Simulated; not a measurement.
# How long does MRCISD+Q take for AlGeSi?

AlGeSi has 3 atoms, and is taken here with a charge of +1 and with spin multiplicity 1. A run at the MRCISD+Q(8,8)/cc-pVDZ level (63 basis functions) took 30 s, on 1 thread of an Arm Neoverse V1.

Neighbour distances: Al–Ge 2.41 Å, Al–Si 2.35 Å. Single points, run with an electronic-structure code.

| Method | Basis | Energy (hartree) | Correlation energy (hartree) | Wall time | Hardware | Notes |
| --- | --- | --- | --- | --- | --- | --- |
| PBE | cc-pVTZ (111 functions) | −2607.99872 | – | 53 s | 1 thread, AMD EPYC 7R13 (Zen 3) | unrestricted |
| revPBE | cc-pVTZ (111 functions) | −2608.32789 | – | 65 s | 1 thread, AMD EPYC 7R13 (Zen 3) | unrestricted |
| r²SCAN | cc-pVTZ (111 functions) | −2608.51842 | – | 3.0 min | 1 thread, AMD EPYC 7R13 (Zen 3) | unrestricted |
| HF | cc-pVTZ (111 functions) | −2605.94324 | – | 34 s | 1 thread, AMD EPYC 7R13 (Zen 3) | unrestricted |
| B3LYP | cc-pVTZ (111 functions) | −2608.67234 | – | 1.8 min | 1 thread, AMD EPYC 7R13 (Zen 3) | unrestricted |
| PBE0 | cc-pVTZ (111 functions) | −2608.08756 | – | 84 s | 1 thread, AMD EPYC 7R13 (Zen 3) | unrestricted |
| ωB97M-V | cc-pVTZ (111 functions) | −2608.43831 | – | 1.9 min | 1 thread, AMD EPYC 7R13 (Zen 3) | unrestricted |
| B2PLYP | cc-pVTZ (111 functions) | −2607.93375 | – | 1.8 min | 1 thread, AMD EPYC 7R13 (Zen 3) | 24 frozen orbitals; unrestricted |
| RPA@PBE | cc-pVTZ (111 functions) | −2606.29660 | −0.44324 | 74 s | 1 thread, AMD EPYC 7R13 (Zen 3) | 24 frozen orbitals; unrestricted |
| MRCISD+Q(8,8) | cc-pVDZ (63 functions) | −2606.04451 | – | 30 s | 1 thread, Arm Neoverse V1 | frozen core |

No ratio to PBE/cc-pVTZ is drawn for the higher levels, because of different hardware or settings or searches for a lower state. ⟨S²⟩ of the unrestricted determinant reaches 2.12, against 0.00 for a pure spin state.

The MRCISD+Q(8,8)/cc-pVDZ run was launched with `dft run in.yaml --threads 1 --pin off --events-out ev --progress --plain --max-ram 2393MiB`.

Times are wall-clock times, each measured once on a shared host, where other jobs can slow it. The times of the program are those of a development build of December 2026. Unless noted, its times include a search for a lower state from other starts. The results hold for the settings shown, and need not be converged.
